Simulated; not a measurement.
How long does r²SCAN take for CH5Sn2?

CH5Sn2 (SMILES [CH3][Sn+]=[SnH2]) has 8 atoms, and is taken here with a charge of +1 and with spin multiplicity 1. A run at the r²SCAN-D4/def2-SVP level (91 basis functions) needed 0.93 s, on 2 threads of an Intel Xeon 6975P-C (Granite Rapids).

Neighbour distances: Sn–Sn 3.01 Å, Sn–C 2.26 Å, Sn–H 1.86 Å, C–H 1.10 Å. Single points, run with an electronic-structure code. Each one ran with 2 threads of an Intel Xeon 6975P-C (Granite Rapids).

Method     Basis                    Energy (hartree)  HOMO–LUMO gap (eV)  Wall time  Notes
r²SCAN-D4  def2-SVP (91 functions)  −469.49657        2.16                0.93 s     no search from other starts; core potential
HF         STO-3G (64 functions)    −11966.63745      –                   0.54 s

No ratio is drawn from the two times, since the runs differ in settings.

The r²SCAN-D4/def2-SVP run was launched with:
    dft run input.yaml --threads 2 --pin off --max-ram 4350MiB --events-out events.jsonl --progress --plain --runs-dir runs

Each time is the wall time of a single run on a host shared with other jobs, which makes it rough. The times of the program are those of a development build of December 2026. Unless noted, its times include a search for a lower state from other starts. The results hold for the settings shown, and need not be converged.
